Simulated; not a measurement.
# Ga2Sb2: results and run times by method

Ga2Sb2 has 4 atoms, and is taken here as neutral and with spin multiplicity 1. A run at the PBE0-D4/def2-TZVP level (196 basis functions) finished in 3.9 s, on 4 threads of an Arm Neoverse V2. Every run below took under ten seconds.

Neighbour distances: Sb–Sb 2.81 Å, Ga–Sb 2.80 Å. Single points, run with an electronic-structure code. Settings: def2-TZVP (196 functions); no search from other starts; core potential. Each one ran with 4 threads of an Arm Neoverse V2.
- PBE-D4 (started from an earlier run): 2.0 s; energy −4329.73538 hartree, HOMO–LUMO gap 0.34 eV
- r²SCAN-D4 (started from an earlier run): 4.6 s; energy −4330.46514 hartree, HOMO–LUMO gap 0.45 eV
- PBE0-D4: 3.9 s; energy −4329.81693 hartree, HOMO–LUMO gap 1.66 eV

No ratio to PBE-D4 is drawn for r²SCAN-D4 or PBE0-D4, because of different settings or a start from an earlier run.

The PBE0-D4 run was launched with `dft run in.yaml --threads 4 --pin off --events-out ev --progress --plain --max-ram 4787MiB`.

Each time is the wall time of a single run on a host shared with other jobs, which makes it rough. The program was a development build of December 2026, and later builds may differ in speed. Results belong to these settings; their convergence is not shown here.
